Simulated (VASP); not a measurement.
# Pd at 3 levels of theory: results, times and hardware

The system is a crystal of composition Pd. A relaxation of cell and atoms at the r²SCAN level (4 atoms, 6×6×4 k mesh) needed 48 min in VASP, with 1 MPI rank on an Intel Xeon 6975P-C (Granite Rapids).

Starting cell: 4 atoms, space group Cmce, edges of 4.143, 4.143 and 4.216 Å, angles of 90°, 90° and 118.9°, 15.83 Å³ per atom. Relaxations of cell and atoms, computed with VASP 6.6.1. Settings: a 6×6×4 k mesh; no spin polarisation.
- PBE (plane waves to 600 eV with PAW (Pd)): 8.9 min with 1 MPI rank on an Intel Xeon 6975P-C (Granite Rapids); relaxed volume 16.68 Å³/atom, no gap
- PBEsol (plane waves to 500 eV with PAW (Pd)): 16 min with 1 MPI rank on an Intel Xeon (Emerald Rapids); relaxed volume 15.79 Å³/atom, no gap
- r²SCAN (plane waves to 600 eV with PAW (Pd)): 48 min with 1 MPI rank on an Intel Xeon 6975P-C (Granite Rapids); relaxed volume 16.27 Å³/atom, no gap

No ratio to PBE is drawn for r²SCAN, since the runs differ in settings. The cell relaxes to 16.27 Å³ per atom with r²SCAN, against 16.68 with PBE. The time of r²SCAN includes a first step with PBE, which took 24 s.

Each step of the r²SCAN run was launched with `mpirun -np 1 vasp_std > vasp.out`.

Each time is the wall time of a single run on a shared host, where other jobs can slow it. Results belong to these settings; their convergence is not shown here.
